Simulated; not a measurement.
# The cost of calculations on FeTlI3

The system is a crystal of composition FeTlI3. A run at the r²SCAN level (20 atoms, 3×7×2 k mesh) finished in 26 s, on 6 threads of an AMD EPYC 9R45 (Zen 5).

Cell: 20 atoms, space group Pnma, edges of 9.967, 4.241 and 15.981 Å, angles of 90°, 33.77 Å³ per atom. Single points with forces and stress, run with an electronic-structure code. Settings: a 3×7×2 k mesh; no spin polarisation. Each run used 6 threads of an AMD EPYC 9R45 (Zen 5).
- PBE (plane waves to 420 eV with PAW (an earlier set)): 10 s; gap 0.27 eV, pressure −3.3 GPa, largest force 1.452 eV/Å
- r²SCAN (plane waves to 500 eV with PAW (an earlier set)): 26 s; gap 1.13 eV, pressure −3.3 GPa, largest force 1.257 eV/Å

No ratio is drawn from the two times, since the runs differ in settings. The forces show that the atoms are well away from equilibrium.

The r²SCAN run was launched with `dft run input.yaml --threads 6 --pin off --max-ram 14336MiB --backend cpu --events-out ev --progress --plain --runs-dir out`.

Times are wall-clock times, each measured once on a shared host, where other jobs can slow it. The program was a development build of December 2026, and later builds may differ in speed. Gaps are read on the k mesh, which can miss the band edges. Results belong to these settings; their convergence is not shown here.
